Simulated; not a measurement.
# Timings for LiZnF3: PBE and r²SCAN

The system is a crystal of composition LiZnF3. A run at the r²SCAN level (10 atoms, 6×6×6 k mesh) took 3.0 min, on 1 thread of an Arm Neoverse V2.

Cell: 10 atoms, space group R-3, edges of 5.645 Å, angles of 54.8°, 11.17 Å³ per atom. Single points, run with an electronic-structure code. Settings: a 6×6×6 k mesh; no spin polarisation. Hardware for each run: 1 thread of an Arm Neoverse V2.

| Method | Basis | Gap (eV) | Pressure (GPa) | Largest force (eV/Å) | Wall time | Notes |
| --- | --- | --- | --- | --- | --- | --- |
| PBE | PAW, 420 eV | 4.28 | – | – | 14 s | started from an earlier run; also analysis of states |
| r²SCAN | PAW, 500 eV | 4.99 | −4.9 | 0.139 | 3.0 min | also forces, stress, bands on a path, DOS, Bader charges, populations and fields on a grid |

No cost ratio is given, since the runs differ in settings.

The r²SCAN run was launched with `dft run input.yaml --threads 1 --pin off --max-ram 2560MiB --backend cpu --events-out ev --progress --plain --runs-dir out`.

Times are wall-clock times, each measured once on a shared host, where other jobs can slow it. The times of the program are those of a development build of December 2026. Gaps are read on the k mesh, which can miss the band edges. Results belong to these settings; their convergence is not shown here.
